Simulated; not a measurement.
Cd4O3: results and run times by method

Cd4O3 has 7 atoms, and is taken here as neutral and with spin multiplicity 3, which need not be its ground state. A run at the PBE0-D4/def2-TZVP level (253 basis functions) finished in 11 s, on 4 threads of an AMD EPYC 9R45 (Zen 5).

Neighbour distances: Cd–Cd 2.68 to 3.04 Å, Cd–O 1.98 to 2.59 Å, O–O 1.30 Å. Single points, computed with an electronic-structure code. Settings: def2-TZVP (253 functions); unrestricted; no search from other starts; core potential. Each one ran with 4 threads of an AMD EPYC 9R45 (Zen 5).

Method   Energy (hartree)  Wall time  Notes
PBE-D4   −896.55592        2.8 s      started from an earlier run
PBE0-D4  −896.46897        11 s

No cost ratio is given, since the runs differ in settings.

The PBE0-D4 run was launched with:
    dft run in.yaml --threads 4 --pin off --events-out ev --progress --plain --max-ram 4787MiB

Each time is the wall time of a single run on a host shared with other jobs, which makes it rough. The program was a development build of December 2026, and later builds may differ in speed. The results hold for the settings shown, and need not be converged.
